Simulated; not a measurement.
# C32H18F6N6 at 2 levels of theory: results, times and hardware

C32H18F6N6 (SMILES FC(F)(F)c1ccc(-c2ccc(-c3ccc(-c4ccc(-c5ccc(-c6ccc(C(F)(F)F)nc6)nc5)nc4)nc3)nc2)nc1) has 62 atoms, and is taken here as neutral and with spin multiplicity 3, which need not be its ground state. A run at the PBE0-D4/def2-SVP level (706 basis functions) needed 26 s, on one NVIDIA H100 GPU and 2 threads of an AMD EPYC 7R13 (Zen 3). Every run below took under a minute.

Neighbour distances: C–F 1.34 to 1.35 Å, C–N 1.33 to 1.35 Å, C–C 1.39 to 1.51 Å, C–H 1.09 to 1.10 Å. Single points, run with an electronic-structure code. Settings: def2-SVP (706 functions); unrestricted; no search from other starts; density fitting. Each one ran with one NVIDIA H100 GPU and 2 threads of an AMD EPYC 7R13 (Zen 3).

| Method | Energy (hartree) | Wall time | Notes |
| --- | --- | --- | --- |
| PBE-D4 | −2153.86582 | 13 s | started from an earlier run |
| PBE0-D4 | −2153.92169 | 26 s |  |

No cost ratio is given, since the runs differ in settings.

The PBE0-D4 run was launched with `dft run in.yaml --threads 2 --pin off --events-out ev --progress --plain --max-ram 32768MiB --backend cuda --devices 0, --max-vram 18GiB`.

Each time is the wall time of a single run on a shared host, where other jobs can slow it. Other jobs may have used the GPU too. The times of the program are those of a development build of December 2026. The results hold for the settings shown, and need not be converged.
